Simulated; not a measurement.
What PBE and PBE0 cost for C5H15NO3Ti

C5H15NO3Ti has 25 atoms, and is taken here as neutral and with spin multiplicity 3, which need not be its ground state. A run at the PBE0-D4/def2-TZVP level (414 basis functions) finished in 3.6 min, on 4 threads of an Arm Neoverse V1. Every run below took under five minutes.

Neighbour distances include: Ti–O 1.80 Å, Ti–N 1.89 Å, Ti–C 2.94 Å, C–O 1.39 Å. Single points, run with an electronic-structure code. Settings: def2-TZVP (414 functions); unrestricted; no search from other starts. Hardware for each run: 4 threads of an Arm Neoverse V1.

Method     Energy (hartree)  Wall time  Notes
PBE-D4     −1328.88997       48 s       started from an earlier run
r²SCAN-D4  −1329.38274       95 s       started from an earlier run
PBE0-D4    −1328.92653       3.6 min

No ratio to PBE-D4 is drawn for r²SCAN-D4 or PBE0-D4, because of different settings or a start from an earlier run.

The PBE0-D4 run was launched with:
    dft run in.yaml --threads 4 --pin off --events-out ev --progress --plain --max-ram 6963MiB

Times are wall-clock times, each measured once on a shared host, where other jobs can slow it. The times of the program are those of a development build of December 2026. The results hold for the settings shown, and need not be converged.
